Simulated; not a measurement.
# Timings for WHO2ClF2: LDA, CCSD(T) and more

WHO2ClF2 (SMILES [O]=[W]([OH])([F])([F])[Cl]) has 7 atoms, and is taken here as neutral and with spin multiplicity 1. A run at the CCSD(T)/def2-TZVPP level (236 basis functions) finished in 6.0 min, on 4 threads of an Arm Neoverse V2. Every run below took under ten minutes.

Neighbour distances: W–Cl 2.30 Å, W–F 1.85 to 1.86 Å, W–O 1.67 to 1.86 Å, O–H 0.96 Å. Single points, computed with an electronic-structure code. Settings: core potential. Each run used 4 threads of an Arm Neoverse V2.

| Method | Basis | Energy (hartree) | Correlation energy (hartree) | HOMO–LUMO gap (eV) | Dipole (D) | Wall time | Notes |
| --- | --- | --- | --- | --- | --- | --- | --- |
| LDA | def2-TZVPP (236 functions) | −874.57980 | – | 3.42 | – | 1.2 s |  |
| BLYP-D4 | def2-TZVPP (236 functions) | −878.46091 | – | 3.42 | – | 2.3 s |  |
| B97M-V | def2-TZVPP (236 functions) | −878.24238 | – | 3.97 | – | 8.5 s |  |
| r²SCAN-D4 | def2-TZVPP (236 functions) | −878.34621 | – | 3.86 | 2.50 | 5.5 s | also forces |
| HSE06-D4 | def2-TZVPP (236 functions) | −877.93814 | – | 4.87 | – | 3.4 s |  |
| PBE0-D4 | def2-TZVPP (236 functions) | −877.96086 | – | 5.66 | – | 3.0 s |  |
| ωB97X-V | def2-TZVPP (236 functions) | −878.23874 | – | 10.27 | – | 8.0 s |  |
| B2PLYP | def2-TZVPP (236 functions) | −878.03465 | – | – | – | 6.5 s | 9 frozen orbitals |
| MP2 | def2-QZVPP (409 functions) | −877.33705 | −1.84760 | – | – | 16 s | 9 frozen orbitals |
| RPA@PBE | def2-TZVPP (236 functions) | −877.78245 | −2.43989 | – | – | 8.0 s | 9 frozen orbitals |
| CCSD(T) | def2-TZVPP (236 functions) | −877.17414 | −1.71485 | – | – | 6.0 min | 9 frozen orbitals |

On like hardware and at like settings, B2PLYP/def2-TZVPP took about 5.2 times as long as LDA/def2-TZVPP, RPA@PBE/def2-TZVPP about 6.4 times and CCSD(T)/def2-TZVPP about 290 times. No ratio to LDA/def2-TZVPP is drawn for r²SCAN-D4/def2-TZVPP or MP2/def2-QZVPP, since the runs differ in settings.

The CCSD(T)/def2-TZVPP run was launched with `dft run in.yaml --threads 4 --pin off --events-out ev --progress --plain --max-ram 10444MiB`.

Times are wall-clock times, each measured once on a shared host, where other jobs can slow it. The times of the program are those of a development build of December 2026. Unless noted, its times include a search for a lower state from other starts. Results belong to these settings; their convergence is not shown here.
